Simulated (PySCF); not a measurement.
# The cost of calculations on C5H10O2S2

C5H10O2S2 (SMILES CSC1CCCS1(=O)=O) has 19 atoms, and is taken here as neutral and with spin multiplicity 1. An NMR calculation at the B97-2/pcSseg-1 level (217 basis functions) finished in 35 s in PySCF, on 1 thread of an AMD EPYC 7B13 (Zen 3). Every run below took under a minute.

Neighbour distances: S–O 1.44 Å, C–S 1.80 to 1.85 Å, C–C 1.51 to 1.53 Å, C–H 1.08 to 1.09 Å. NMR calculation, run with PySCF 2.14.0 (with in-house routines). Settings: pcSseg-1 (217 functions); density fitting; continuum solvent, dichloromethane. B97-2 took 35 s on 1 thread of an AMD EPYC 7B13 (Zen 3). Result: mean C shielding 143.3 ppm, mean H shielding 29.04 ppm, HOMO–LUMO gap 6.99 eV.

Another geometry was used too. Neighbour distances: S–O 1.45 Å, C–S 1.79 to 1.82 Å, C–C 1.52 to 1.54 Å, C–H 1.09 Å. NMR calculation, run with PySCF 2.14.0 (with in-house routines). Settings: pcSseg-1 (217 functions); density fitting; continuum solvent, methanol. B97-D took 29 s on 1 thread of an AMD EPYC 7B13 (Zen 3). Result: mean C shielding 136.8 ppm, mean H shielding 28.97 ppm, HOMO–LUMO gap 5.20 eV.

Times are wall-clock times, each measured once on a host shared with other jobs, which makes it rough. Results belong to these settings; their convergence is not shown here.
